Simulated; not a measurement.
# How long does CAM-B3LYP take for C2H6FNSi?

C2H6FNSi has 11 atoms, and is taken here with a charge of −1 and with spin multiplicity 2. A run at the CAM-B3LYP/pcseg-2 level (238 basis functions) finished in 8.0 s, on 4 threads of an Arm Neoverse V1. Every run below took under ten seconds.

Neighbour distances include: Si–N 1.71 Å, Si–C 1.86 Å, C–F 1.39 Å, C–N 1.43 Å. Single point, computed with an electronic-structure code. Settings: 6-31G* (86 functions); unrestricted; no search from other starts. ωB97X took 4.5 s on 4 threads of an Arm Neoverse V1. Result: energy −523.71267 hartree.

Another geometry was used too. Neighbour distances include: Si–N 1.72 Å, Si–C 1.84 Å, C–F 1.38 Å, C–N 1.42 Å. The geometry need not be a minimum. Single point with forces, run with an electronic-structure code. Settings: pcseg-2 (238 functions); unrestricted. CAM-B3LYP took 8.0 s on 4 threads of an Arm Neoverse V1. Result: energy −523.85705 hartree.

The CAM-B3LYP/pcseg-2 run was launched with `dft run in.yaml --threads 4 --pin off --events-out ev --progress --plain --max-ram 10444MiB`.

Each time is the wall time of a single run on a host shared with other jobs, which makes it rough. The program was a development build of December 2026, and later builds may differ in speed. Unless noted, its times include a search for a lower state from other starts. The results hold for the settings shown, and need not be converged.
